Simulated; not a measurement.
# How long does CCSD(T) take for CH6BNSi?

CH6BNSi (SMILES NB1C[SiH2]1) has 10 atoms, and is taken here as neutral and with spin multiplicity 1. A run at the CCSD(T)/def2-TZVPP level (219 basis functions) took 94 s, on 2 threads of an Arm Neoverse V1. Every run below took under five minutes.

Neighbour distances include: Si–C 1.90 Å, B–Si 1.94 Å, B–N 1.38 Å, B–C 1.56 Å. Single points, run with an electronic-structure code. Each run used 2 threads of an Arm Neoverse V1.

| Method | Basis | Energy (hartree) | Correlation energy (hartree) | HOMO–LUMO gap (eV) | Dipole (D) | Wall time | Notes |
| --- | --- | --- | --- | --- | --- | --- | --- |
| LDA | def2-TZVPP (219 functions) | −408.57405 | – | 3.61 | – | 1.6 s |  |
| BLYP-D4 | def2-TZVPP (219 functions) | −410.81156 | – | 3.76 | – | 2.8 s |  |
| B97M-V | def2-TZVPP (219 functions) | −410.78971 | – | 4.17 | – | 12 s |  |
| r²SCAN-D4 | def2-TZVPP (219 functions) | −410.75855 | – | 4.14 | 2.39 | 6.5 s | also forces |
| HF | def2-SVP (90 functions) | −409.23133 | – | – | 2.27 | 0.35 s | density fitting; also forces |
| HSE06-D4 | def2-TZVPP (219 functions) | −410.57696 | – | 4.93 | – | 3.9 s |  |
| PBE0-D4 | def2-TZVPP (219 functions) | −410.59135 | – | 5.71 | – | 3.5 s |  |
| r²SCAN0-D4 | def2-TZVPP (219 functions) | −410.74292 | – | 5.97 | – | 6.0 s |  |
| PBE-QIDH | def2-TZVPP (219 functions) | −410.47871 | – | – | – | 8.0 s | 8 frozen orbitals |
| MP2 | def2-QZVPP (421 functions) | −410.12689 | −0.64407 | – | – | 25 s | 8 frozen orbitals |
| RPA@PBE | def2-TZVPP (219 functions) | −410.45929 | −1.03483 | – | – | 7.0 s | 8 frozen orbitals |
| CCSD(T) | def2-TZVPP (219 functions) | −410.14031 | −0.67186 | – | – | 94 s | 8 frozen orbitals |

On like hardware and at like settings, PBE-QIDH/def2-TZVPP took about 5.0 times as long as LDA/def2-TZVPP, RPA@PBE/def2-TZVPP about 4.4 times and CCSD(T)/def2-TZVPP about 59 times. No ratio to LDA/def2-TZVPP is drawn for r²SCAN-D4/def2-TZVPP or MP2/def2-QZVPP, since the runs differ in settings.

The CCSD(T)/def2-TZVPP run was launched with `dft run in.yaml --threads 2 --pin off --events-out ev --progress --plain --max-ram 4352MiB`.

Each time is the wall time of a single run on a host shared with other jobs, which makes it rough. The times of the program are those of a development build of December 2026. Unless noted, its times include a search for a lower state from other starts. The results hold for the settings shown, and need not be converged.
